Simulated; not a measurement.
# Timings for La2F6: PBE, CCSD(T) and more

La2F6 has 8 atoms, and is taken here as neutral and with spin multiplicity 1. A run at the CCSD(T)/def2-SVP level (148 basis functions) needed 2.5 min, on 4 threads of an Arm Neoverse N1, building on an earlier run.

Neighbour distances: La–La 3.84 Å, La–F 2.14 to 2.35 Å. Single points, run with an electronic-structure code. Settings: no search from other starts; core potential; started from an earlier run.

| Method | Basis | Energy (hartree) | Correlation energy (hartree) | HOMO–LUMO gap (eV) | Wall time | Hardware | Notes |
| --- | --- | --- | --- | --- | --- | --- | --- |
| PBE-D4 | def2-TZVP (266 functions) | −662.56500 | – | 5.88 | 6.5 s | 4 threads, Arm Neoverse N1 |  |
| r²SCAN-D4 | def2-TZVP (266 functions) | −662.87469 | – | 6.73 | 10 s | 4 threads, Arm Neoverse V1 |  |
| HF | def2-TZVP (266 functions) | −659.78619 | – | 15.44 | 5.5 s | 4 threads, Arm Neoverse N1 |  |
| CAM-B3LYP-D4 | def2-TZVP (266 functions) | −662.90330 | – | 10.65 | 11 s | 4 threads, Arm Neoverse N1 |  |
| PBE0-D4 | def2-TZVP (266 functions) | −662.50521 | – | 8.47 | 9.5 s | 4 threads, Arm Neoverse N1 |  |
| MP2 | def2-TZVP (266 functions) | −661.74783 | −1.96165 | – | 9.0 s | 4 threads, Arm Neoverse N1 | 6 frozen orbitals |
| RPA@PBE | def2-TZVP (266 functions) | −662.53379 | −2.87619 | – | 18 s | 4 threads, Arm Neoverse N1 | 6 frozen orbitals |
| CCSD(T) | def2-SVP (148 functions) | −660.55480 | −1.50366 | – | 2.5 min | 4 threads, Arm Neoverse N1 | 6 frozen orbitals |

No ratio to PBE-D4/def2-TZVP is drawn for the higher levels, because of different hardware or settings or a start from an earlier run.

The CCSD(T)/def2-SVP run was launched with `dft run in.yaml --threads 4 --pin off --events-out ev --progress --plain --max-ram 4787MiB`.

Each time is the wall time of a single run on a host shared with other jobs, which makes it rough. The times of the program are those of a development build of December 2026. The results hold for the settings shown, and need not be converged.
